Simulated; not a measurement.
The cost of calculations on CH5OSe

CH5OSe (SMILES [OH2+]C[SeH]) has 8 atoms, and is taken here with a charge of +1 and with spin multiplicity 1. A geometry optimisation at the B3LYP-D4/def2-SVP level (85 basis functions) finished in 31 s, on 1 thread of an AMD EPYC 9R45 (Zen 5). Every run below took under a minute.

Neighbour distances at the start include: C–Se 2.03 Å, C–O 1.46 Å, Se–H 1.43 Å, O–H 0.99 Å. Geometry optimisations, computed with an electronic-structure code. Settings: def2-SVP (85 functions).

Method     Energy (hartree)  Wall time  Hardware
r²SCAN-D4  −2517.10924       13 s       2 threads, Intel Xeon Platinum 8259CL (Cascade Lake)
B3LYP-D4   −2517.23552       31 s       1 thread, AMD EPYC 9R45 (Zen 5)

No ratio is drawn from the two times, since the runs differ in hardware and settings.

The B3LYP-D4 run was launched with:
    dft run input.yaml --threads 1 --pin off --max-ram 2048MiB --backend cpu --events-out ev --progress --plain --runs-dir out

Times are wall-clock times, each measured once on a host shared with other jobs, which makes it rough. The times of the program are those of a development build of December 2026. Unless noted, its times include a search for a lower state from other starts. The results hold for the settings shown, and need not be converged.
